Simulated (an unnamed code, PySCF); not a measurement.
# The cost of calculations on C6H12O

C6H12O (SMILES CCC(C)C(C)=O) has 19 atoms, and is taken here as neutral and with spin multiplicity 1. A run at the CCSD(T)/def2-TZVPP level (385 basis functions) needed 23 s in the unnamed code, on one NVIDIA H100 GPU and 2 threads of an AMD EPYC 7R13 (Zen 3).

Neighbour distances: C–O 1.21 Å, C–C 1.50 to 1.53 Å, C–H 1.09 to 1.10 Å. Single points, computed with the unnamed code. Each run used one NVIDIA H100 GPU and 2 threads of an AMD EPYC 7R13 (Zen 3).

| Method | Basis | Energy (hartree) | Correlation energy (hartree) | HOMO–LUMO gap (eV) | Dipole (D) | Wall time | Notes |
| --- | --- | --- | --- | --- | --- | --- | --- |
| LDA | def2-TZVPP (385 functions) | −308.44194 | – | 3.93 | – | 4.9 s |  |
| revPBE-D4 | def2-TZVPP (385 functions) | −311.16299 | – | 4.04 | – | 5.5 s |  |
| B97M-V | def2-TZVPP (385 functions) | −311.20236 | – | 4.85 | – | 8.5 s |  |
| r²SCAN-D4 | def2-TZVPP (385 functions) | −311.03295 | – | 4.55 | 2.70 | 6.0 s | also forces |
| HSE06-D4 | def2-TZVPP (385 functions) | −310.83434 | – | 5.95 | – | 7.0 s |  |
| LC-ωPBE | def2-TZVPP (385 functions) | −311.02401 | – | 11.97 | – | 4.0 s |  |
| PBE0-D4 | def2-TZVPP (385 functions) | −310.85364 | – | 6.75 | – | 7.5 s |  |
| B2PLYP | def2-TZVPP (385 functions) | −310.93887 | – | – | – | 6.5 s | 7 frozen orbitals |
| MP2 | def2-QZVPP (759 functions) | −310.54736 | −1.34765 | – | – | 11 s | 7 frozen orbitals |
| RPA@PBE | def2-TZVPP (385 functions) | −311.19512 | −2.08040 | – | – | 5.5 s | 7 frozen orbitals |
| CCSD(T) | def2-TZVPP (385 functions) | −310.56443 | −1.37905 | – | – | 23 s | 7 frozen orbitals |

No ratio to LDA/def2-TZVPP is drawn for the higher levels, because of different settings or a GPU on a shared host.

Another geometry was used too. Neighbour distances: C–O 1.20 Å, C–C 1.51 to 1.53 Å, C–H 1.09 Å. TDDFT calculations with polarisability, run with PySCF 2.14.0 (with in-house routines). Settings: def2-SVPD (239 functions); density fitting. Each run used 1 thread of an Arm Neoverse V2.

| Method | Lowest singlet excitation (eV) | HOMO–LUMO gap (eV) | Notes |
| --- | --- | --- | --- |
| PW91 | 4.25 | 4.02 | 3 singlets and 2 triplets; Tamm–Dancoff |
| PBE0 | 4.45 | 6.74 | 6 singlets and 2 triplets |

The CCSD(T)/def2-TZVPP run was launched with `dft run in.yaml --threads 2 --pin off --events-out ev --progress --plain --max-ram 32768MiB --backend cuda --devices 0, --max-vram 18GiB`.

Each time is the wall time of a single run on a shared host, where other jobs can slow it. Other jobs may have used the GPU too. The times of the unnamed code are those of a development build of December 2026. Unless noted, its times include a search for a lower state from other starts. Results belong to these settings; their convergence is not shown here.
